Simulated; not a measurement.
# SiNH4O: results and run times by method

SiNH4O (SMILES N[SiH2][O-]) has 7 atoms, and is taken here with a charge of −1 and with spin multiplicity 3, which need not be its ground state. A run at the PBE0/def2-TZVPD level (156 basis functions) finished in 96 s, on 1 thread of an AMD EPYC (Zen 3). Every run below took under five minutes.

Neighbour distances: Si–O 1.61 Å, Si–N 1.82 Å, Si–H 1.54 Å, N–H 1.03 Å. Single point, run with an electronic-structure code. Settings: def2-TZVPD (156 functions); unrestricted. PBE0 took 96 s on 1 thread of an AMD EPYC (Zen 3). Result: energy −421.60564 hartree.

Another geometry was used too. Neighbour distances: Si–O 1.54 Å, Si–N 1.80 Å, Si–H 1.50 Å, N–H 1.01 Å. Single point, computed with an electronic-structure code. Settings: def2-SVPD (99 functions); unrestricted; no search from other starts. r²SCAN-D4 took 9.0 s on 1 thread of an AMD EPYC (Zen 3). Result: energy −421.50694 hartree.

The PBE0/def2-TZVPD run was launched with `dft run input.yaml --threads 1 --pin off --max-ram 2610MiB --events-out events.jsonl --progress --plain --runs-dir runs`.

Each time is the wall time of a single run on a shared host, where other jobs can slow it. The program was a development build of December 2026, and later builds may differ in speed. Unless noted, its times include a search for a lower state from other starts. Results belong to these settings; their convergence is not shown here.
